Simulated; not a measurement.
# Timings for CH4AlSi: PBE and PBE0

CH4AlSi has 7 atoms, and is taken here as neutral and with spin multiplicity 2. A geometry optimisation at the PBE0-D4/def2-TZVP level (129 basis functions) took 79 s, on 2 threads of an Intel Xeon Platinum 8259CL (Cascade Lake). Every run below took under five minutes.

Neighbour distances at the start include: Al–Si 2.56 Å, Si–C 1.80 Å, Al–C 1.99 Å, Si–H 1.49 Å. Geometry optimisations, run with an electronic-structure code. Settings: unrestricted.

| Method | Basis | Energy (hartree) | Dipole (D) | Wall time | Hardware |
| --- | --- | --- | --- | --- | --- |
| PBE | def2-SVP (70 functions) | −571.77545 | 1.79 | 15 s | 2 threads, AMD EPYC 9R14 (Zen 4) |
| PBE0-D4 | def2-TZVP (129 functions) | −572.06610 | 1.84 | 79 s | 2 threads, Intel Xeon Platinum 8259CL (Cascade Lake) |

No ratio is drawn from the two times, since the runs differ in hardware and settings.

The PBE0-D4/def2-TZVP run was launched with `dft run in.yaml --threads 2 --pin off --events-out ev --progress --plain --max-ram 4352MiB`.

Times are wall-clock times, each measured once on a shared host, where other jobs can slow it. The program was a development build of December 2026, and later builds may differ in speed. Unless noted, its times include a search for a lower state from other starts. Results belong to these settings; their convergence is not shown here.
